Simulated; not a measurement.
# Timings for CH6FInOSi: HF and r²SCAN

CH6FInOSi (SMILES CO[SiH](F)[InH2]) has 11 atoms, and is taken here as neutral and with spin multiplicity 1. A run at the r²SCAN-D4/def2-SVP level (116 basis functions) took 1.2 s, on 2 threads of an Intel Xeon 6975P-C (Granite Rapids).

Neighbour distances include: In–Si 2.57 Å, Si–F 1.63 Å, Si–O 1.62 Å, C–O 1.41 Å. Single points, run with an electronic-structure code. Hardware for each run: 2 threads of an Intel Xeon 6975P-C (Granite Rapids).
- r²SCAN-D4 (def2-SVP, 116 functions; no search from other starts; core potential): 1.2 s; energy −696.13668 hartree, HOMO–LUMO gap 3.85 eV
- HF (STO-3G, 57 functions): 0.36 s; energy −6181.28100 hartree

No cost ratio is given, since the runs differ in settings.

The r²SCAN-D4/def2-SVP run was launched with `dft run input.yaml --threads 2 --pin off --max-ram 4350MiB --events-out events.jsonl --progress --plain --runs-dir runs`.

Times are wall-clock times, each measured once on a host shared with other jobs, which makes it rough. The program was a development build of December 2026, and later builds may differ in speed. Unless noted, its times include a search for a lower state from other starts. Results belong to these settings; their convergence is not shown here.
